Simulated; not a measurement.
SnSiH5 at 6 levels of theory: results, times and hardware

SnSiH5 (SMILES [SiH2+][SnH3]) has 7 atoms, and is taken here with a charge of +1 and with spin multiplicity 1. A run at the CCSD(T)/def2-TZVPP level (162 basis functions) needed 31 s, on 2 threads of an Arm Neoverse V1.

Neighbour distances: Sn–Si 2.64 Å, Sn–H 1.69 Å, Si–H 1.48 Å. Single points, run with an electronic-structure code. Settings: def2-TZVPP (162 functions); core potential. Hardware for each run: 2 threads of an Arm Neoverse V1.

Method     Energy (hartree)  Correlation energy (hartree)  HOMO–LUMO gap (eV)  Wall time  Notes
PBE-D4     −506.29531        –                             –                   1.8 s
r²SCAN-D4  −506.50429        –                             –                   3.3 s
B3LYP-D4   −506.56565        –                             –                   2.3 s
PBE0-D4    −506.33798        –                             4.80                2.4 s
ωB97M-V    −506.36963        –                             –                   8.5 s
CCSD(T)    −505.36408        −0.47596                      –                   31 s       9 frozen orbitals

With matching settings and hardware, r²SCAN-D4 took about 1.9 times as long as PBE-D4, ωB97M-V about 4.9 times and CCSD(T) about 18 times.

The CCSD(T) run was launched with:
    dft run in.yaml --threads 2 --pin off --events-out ev --progress --plain --max-ram 4352MiB

Each time is the wall time of a single run on a host shared with other jobs, which makes it rough. The program was a development build of December 2026, and later builds may differ in speed. Unless noted, its times include a search for a lower state from other starts. Results belong to these settings; their convergence is not shown here.
